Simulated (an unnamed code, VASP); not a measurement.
Rh6Al6 at 2 levels of theory: results, times and hardware

The system is a slab of composition Rh6Al6. A relaxation of the atoms at the r²SCAN level (12 atoms, 10×8×1 k mesh) took 5.6 min in the unnamed code, on 4 threads of an Intel Xeon Platinum 8259CL (Cascade Lake).

Starting cell: 12 atoms, edges of 4.210, 5.157 and 20.077 Å, angles of 90°. Relaxation of the atoms, computed with the unnamed code. Further output: fields on a grid. Settings: plane waves to 500 eV with PAW (an earlier set); a 10×8×1 k mesh; no spin polarisation. r²SCAN took 5.6 min on 4 threads of an Intel Xeon Platinum 8259CL (Cascade Lake). Result: no gap.

Another structure of this composition, at the start: 12 atoms, edges of 2.951, 4.173 and 24.432 Å, angles of 90°. Relaxation of the atoms, run with VASP 6.6.1. Settings: plane waves to 520 eV with PAW (Al, Rh_pv); a 13×9×1 k mesh; no spin polarisation; LDA, with 4 MPI ranks on an Intel Xeon 6975P-C (Granite Rapids). Result: no gap.

The r²SCAN run was launched with:
    dft run input.yaml --threads 4 --pin off --max-ram 10240MiB --backend cpu --events-out ev --progress --plain --runs-dir out

Each time is the wall time of a single run on a shared host, where other jobs can slow it. The times of the unnamed code are those of a development build of December 2026. The results hold for the settings shown, and need not be converged.
